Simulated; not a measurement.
# C4H8Be at 4 levels of theory: results, times and hardware

C4H8Be has 13 atoms, and is taken here as neutral and with spin multiplicity 1. A run at the CCSD(T)/def2-SVP level (105 basis functions) finished in 9.3 s, on 2 threads of an Arm Neoverse V2.

Neighbour distances: C–C 1.35 to 1.54 Å, Be–C 1.66 Å, C–H 1.10 Å, Be–H 1.33 Å. Single points, computed with an electronic-structure code. Each one ran with 2 threads of an Arm Neoverse V2.
- PBE0 (def2-TZVPD, 242 functions; also forces): 6.9 s; energy −171.77757 hartree, HOMO–LUMO gap 6.53 eV, dipole 1.37 D
- MP2 (def2-TZVPP, 255 functions; 4 frozen orbitals): 5.1 s; energy −171.54212 hartree, correlation energy −0.74663 hartree
- CCSD(T) (def2-SVP, 105 functions; 4 frozen orbitals): 9.3 s; energy −171.27383 hartree, correlation energy −0.66557 hartree

No ratio to PBE0/def2-TZVPD is drawn for MP2/def2-TZVPP or CCSD(T)/def2-SVP, since the runs differ in settings.

Another geometry was used too. Neighbour distances: C–C 1.33 to 1.53 Å, Be–C 1.70 Å, C–H 1.09 to 1.10 Å, Be–H 1.28 Å. Single point, run with an electronic-structure code. Settings: def2-SVP (105 functions); no search from other starts. r²SCAN-D4 took 1.8 s on 2 threads of an Arm Neoverse V2. Result: energy −171.69859 hartree.

The CCSD(T)/def2-SVP run was launched with `dft run input.yaml --threads 2 --pin off --max-ram 4350MiB --events-out events.jsonl --progress --plain --runs-dir runs`.

Each time is the wall time of a single run on a shared host, where other jobs can slow it. The program was a development build of December 2026, and later builds may differ in speed. Unless noted, its times include a search for a lower state from other starts. Results belong to these settings; their convergence is not shown here.
